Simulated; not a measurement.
# Timings for Sc2F3: PBE and r²SCAN

The system is a crystal of composition Sc2F3. A run at the r²SCAN level (10 atoms, 8×8×4 k mesh) took 88 s, on 1 thread of an Arm Neoverse V2.

Cell: 10 atoms, space group C2/m, edges of 6.334, 6.334 and 8.083 Å, angles of 115.5°, 115.5° and 30.2°, 14.58 Å³ per atom. Single points, run with an electronic-structure code. Settings: an 8×8×4 k mesh; no spin polarisation. Hardware for each run: 1 thread of an Arm Neoverse V2.

| Method | Basis | Gap (eV) | Pressure (GPa) | Largest force (eV/Å) | Wall time | Notes |
| --- | --- | --- | --- | --- | --- | --- |
| PBE | PAW, 420 eV | 0.85 | – | – | 34 s | started from an earlier run; also analysis of states |
| r²SCAN | PAW, 500 eV | 0.99 | −2.9 | 0.150 | 88 s | also forces and stress |

No ratio is drawn from the two times, since the runs differ in settings.

The r²SCAN run was launched with `dft run input.yaml --threads 1 --pin off --max-ram 2560MiB --backend cpu --events-out ev --progress --plain --runs-dir out`.

Times are wall-clock times, each measured once on a shared host, where other jobs can slow it. The times of the program are those of a development build of December 2026. Gaps are read on the k mesh, which can miss the band edges. Results belong to these settings; their convergence is not shown here.
